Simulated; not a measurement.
# C3H10InNO at 11 levels of theory: results, times and hardware

C3H10InNO (SMILES CC(C)[O][InH][NH2]) has 16 atoms, and is taken here as neutral and with spin multiplicity 1. A run at the CCSD(T)/def2-TZVPP level (345 basis functions) needed 18 s, on one NVIDIA H100 GPU and 2 threads of an AMD EPYC 7R13 (Zen 3). Every run below took under a minute.

Neighbour distances include: In–O 1.99 Å, In–N 2.00 Å, C–O 1.41 Å, C–C 1.52 Å. Single points, run with an electronic-structure code. Settings: core potential. Hardware for each run: one NVIDIA H100 GPU and 2 threads of an AMD EPYC 7R13 (Zen 3).

| Method | Basis | Energy (hartree) | Correlation energy (hartree) | HOMO–LUMO gap (eV) | Dipole (D) | Wall time | Notes |
| --- | --- | --- | --- | --- | --- | --- | --- |
| LDA | def2-TZVPP (345 functions) | −438.11729 | – | 3.97 | – | 2.3 s |  |
| BLYP-D4 | def2-TZVPP (345 functions) | −440.43860 | – | 3.95 | – | 3.4 s |  |
| B97M-V | def2-TZVPP (345 functions) | −440.53821 | – | 4.41 | – | 3.0 s |  |
| r²SCAN-D4 | def2-TZVPP (345 functions) | −440.49433 | – | 4.58 | 1.54 | 3.2 s | also forces |
| HSE06-D4 | def2-TZVPP (345 functions) | −440.26152 | – | 5.39 | – | 2.7 s |  |
| LC-ωPBE | def2-TZVPP (345 functions) | −440.44811 | – | 10.77 | – | 4.0 s |  |
| PBE0-D4 | def2-TZVPP (345 functions) | −440.27757 | – | 6.15 | – | 3.1 s |  |
| PBE-QIDH | def2-TZVPP (345 functions) | −440.03302 | – | – | – | 3.9 s | 9 frozen orbitals |
| MP2 | def2-QZVPP (667 functions) | −439.60541 | −1.53522 | – | – | 4.8 s | 9 frozen orbitals |
| RPA@PBE | def2-TZVPP (345 functions) | −439.99730 | −2.02164 | – | – | 7.5 s | 9 frozen orbitals |
| CCSD(T) | def2-TZVPP (345 functions) | −439.42119 | −1.36504 | – | – | 18 s | 9 frozen orbitals |

No ratio to LDA/def2-TZVPP is drawn for the higher levels, because of different settings or a GPU on a shared host.

The CCSD(T)/def2-TZVPP run was launched with `dft run in.yaml --threads 2 --pin off --events-out ev --progress --plain --max-ram 22528MiB --backend cuda --devices 0, --max-vram 18GiB`.

Each time is the wall time of a single run on a host shared with other jobs, which makes it rough. Other jobs may have used the GPU too. The times of the program are those of a development build of December 2026. Unless noted, its times include a search for a lower state from other starts. The results hold for the settings shown, and need not be converged.
